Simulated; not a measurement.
# GaH5Se: results and run times by method

GaH5Se (SMILES [GaH3-][SeH2+]) has 7 atoms, and is taken here as neutral and with spin multiplicity 1. A run at the CCSD(T)/def2-TZVPP level (166 basis functions) took 51 s, on 2 threads of an Arm Neoverse V1.

Neighbour distances: Ga–Se 2.71 Å, Se–H 1.47 Å, Ga–H 1.57 to 1.58 Å. Single points, computed with an electronic-structure code. Settings: def2-TZVPP (166 functions).

| Method | Energy (hartree) | Correlation energy (hartree) | HOMO–LUMO gap (eV) | Wall time | Hardware | Notes |
| --- | --- | --- | --- | --- | --- | --- |
| LDA | −4322.88081 | – | 4.90 | 1.5 s | 2 threads, AMD EPYC 7R13 (Zen 3) |  |
| revPBE-D4 | −4329.05879 | – | 4.95 | 2.4 s | 2 threads, AMD EPYC 7R13 (Zen 3) |  |
| B97M-V | −4328.58699 | – | 5.51 | 8.5 s | 2 threads, AMD EPYC 7R13 (Zen 3) |  |
| r²SCAN-D4 | −4329.36294 | – | – | 4.0 s | 2 threads, Arm Neoverse V1 |  |
| HSE06-D4 | −4328.84737 | – | 6.32 | 5.5 s | 2 threads, AMD EPYC 7R13 (Zen 3) |  |
| PBE0-D4 | −4328.84618 | – | 7.11 | 4.0 s | 2 threads, AMD EPYC 7R13 (Zen 3) |  |
| r²SCAN0-D4 | −4329.32908 | – | 7.47 | 7.5 s | 2 threads, AMD EPYC 7R13 (Zen 3) |  |
| PBE-QIDH | −4328.18975 | – | – | 12 s | 2 threads, AMD EPYC 7R13 (Zen 3) | 18 frozen orbitals |
| RPA@PBE | −4326.81029 | −0.88798 | – | 5.5 s | 2 threads, AMD EPYC 7R13 (Zen 3) | 18 frozen orbitals |
| CCSD(T) | −4326.56147 | −0.58668 | – | 51 s | 2 threads, Arm Neoverse V1 | 18 frozen orbitals |
| CCSD(T) | −4326.56147 | −0.58668 | – | 13 s | 1 × NVIDIA H100 + 2 threads, AMD EPYC 7R13 (Zen 3) | 18 frozen orbitals |

At the same numerical settings on the same kind of machine, CCSD(T) (CPU) took about 13 times as long as r²SCAN-D4. No ratio to r²SCAN-D4 is drawn for the other higher levels, since the runs differ in hardware. A busy host probably lengthened the runs of HSE06-D4, PBE-QIDH and CCSD(T) (GPU).

Neighbour distances: Ga–Se 2.71 Å, Se–H 1.47 Å, Ga–H 1.57 to 1.58 Å. Single points, run with an electronic-structure code. Settings: cc-pVDZ (79 functions). Hardware for each run: 1 thread of an Arm Neoverse V2.

| Method | Energy (hartree) | Correlation energy (hartree) | HOMO–LUMO gap (eV) | Wall time | Notes |
| --- | --- | --- | --- | --- | --- |
| PBE | −4328.64945 | – | 5.01 | 7.2 s |  |
| HF | −4325.90660 | – | 13.52 | 3.6 s |  |
| MP2 | −4326.15805 | −0.25145 | – | 4.2 s | 18 frozen orbitals |

With matching settings and hardware, MP2 took about 0.58 times as long as PBE. A ratio under one can come from fewer iterations or a quieter host.

The CCSD(T)/def2-TZVPP (CPU) run was launched with `dft run in.yaml --threads 2 --pin off --events-out ev --progress --plain --max-ram 4352MiB`.

Times are wall-clock times, each measured once on a shared host, where other jobs can slow it. Other jobs may have used the GPU too. The times of the program are those of a development build of December 2026. Unless noted, its times include a search for a lower state from other starts. The results hold for the settings shown, and need not be converged.
